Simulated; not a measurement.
# Timings for CH4BClSi: HF and r²SCAN

CH4BClSi (SMILES C=[BH-][SiH+]Cl) has 8 atoms, and is taken here as neutral and with spin multiplicity 1. A run at the r²SCAN-D4/def2-SVP level (84 basis functions) took 2.3 s, on 2 threads of an Intel Xeon at 2.5 GHz (Skylake/Cascade Lake). Every run below took under ten seconds.

Neighbour distances include: Si–Cl 2.04 Å, B–Si 1.90 Å, B–C 1.46 Å, Si–H 1.48 Å. Single points, computed with an electronic-structure code. Hardware for each run: 2 threads of an Intel Xeon at 2.5 GHz (Skylake/Cascade Lake).
- r²SCAN-D4 (def2-SVP, 84 functions; no search from other starts): 2.3 s; energy −814.63820 hartree
- HF (STO-3G, 32 functions): 0.29 s; energy −804.21622 hartree

No cost ratio is given, since the runs differ in settings.

The r²SCAN-D4/def2-SVP run was launched with `dft run input.yaml --threads 2 --pin off --max-ram 4350MiB --events-out events.jsonl --progress --plain --runs-dir runs`.

Each time is the wall time of a single run on a host shared with other jobs, which makes it rough. The times of the program are those of a development build of December 2026. Unless noted, its times include a search for a lower state from other starts. The results hold for the settings shown, and need not be converged.
